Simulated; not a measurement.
# Timings for Cr3O3: PBE, RPA@PBE and more

Cr3O3 has 6 atoms, and is taken here with a charge of −1 and with spin multiplicity 2. A run at the RPA@PBE/def2-TZVPD level (264 basis functions) took 13 s, on 4 threads of an Intel Xeon 6975P-C (Granite Rapids), building on an earlier run. Every run below took under a minute.

Neighbour distances: Cr–Cr 2.24 to 2.62 Å, Cr–O 1.63 to 1.81 Å. Single points, run with an electronic-structure code. Settings: def2-TZVPD (264 functions); unrestricted; no search from other starts; started from an earlier run. Each one ran with 4 threads of an Intel Xeon 6975P-C (Granite Rapids).

| Method | Energy (hartree) | Correlation energy (hartree) | Wall time | Notes |
| --- | --- | --- | --- | --- |
| BLYP-D4 | −3359.55706 | – | 5.5 s |  |
| PBE-D4 | −3358.52491 | – | 5.5 s | also forces |
| r²SCAN-D4 | −3359.20913 | – | 9.5 s |  |
| HSE06-D4 | −3358.40860 | – | 13 s |  |
| PBE0-D4 | −3358.43966 | – | 15 s |  |
| B2PLYP | −3358.59954 | – | 27 s | 18 frozen orbitals |
| MP2 | −3356.43471 | −1.86926 | 37 s | 18 frozen orbitals |
| RPA@PBE | −3357.38129 | −3.34843 | 13 s | 18 frozen orbitals |

No ratio to PBE-D4 is drawn for the higher levels, since the runs differ in settings. ⟨S²⟩ of the unrestricted determinant reaches 7.49, against 0.75 for a pure spin state.

The RPA@PBE run was launched with `dft run in.yaml --threads 4 --pin off --events-out ev --progress --plain --max-ram 4787MiB`.

Each time is the wall time of a single run on a shared host, where other jobs can slow it. The times of the program are those of a development build of December 2026. Results belong to these settings; their convergence is not shown here.
